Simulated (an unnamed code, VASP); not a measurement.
# The cost of calculations on ZrRh

The system is a crystal of composition ZrRh. A relaxation of cell and atoms at the r²SCAN level (2 atoms, 6×6×6 k mesh) took 16 min in VASP, with 1 MPI rank on an AMD EPYC 7R13 (Zen 3).

Starting cell: 2 atoms, space group P4/mmm, edges of 3.049, 3.049 and 3.499 Å, angles of 90°, 16.27 Å³ per atom. Relaxation of cell and atoms, run with VASP 6.6.1. Settings: plane waves to 550 eV with PAW (Rh_pv, Zr_sv); a 6×6×6 k mesh; no spin polarisation. r²SCAN took 16 min with 1 MPI rank on an AMD EPYC 7R13 (Zen 3). Result: relaxed volume 17.76 Å³/atom, no gap.

The time of r²SCAN includes a first relaxation with PBE, which took 3.6 min. A busy host probably lengthened the run of r²SCAN.

Another cell: 2 atoms, space group P4/mmm, edges of 3.246, 3.246 and 3.351 Å, angles of 90°, 17.66 Å³ per atom. Single point with forces, stress and analysis of states, run with the unnamed code. Settings: plane waves to 420 eV with PAW; a 12×12×12 k mesh; no spin polarisation; PBE. Result: no gap, pressure 2.0 GPa.

Each step of the r²SCAN run was launched with `mpirun -np 1 vasp_std > vasp.out`.

Times are wall-clock times, each measured once on a host shared with other jobs, which makes it rough. The unnamed code was a development build of December 2026. Results belong to these settings; their convergence is not shown here.
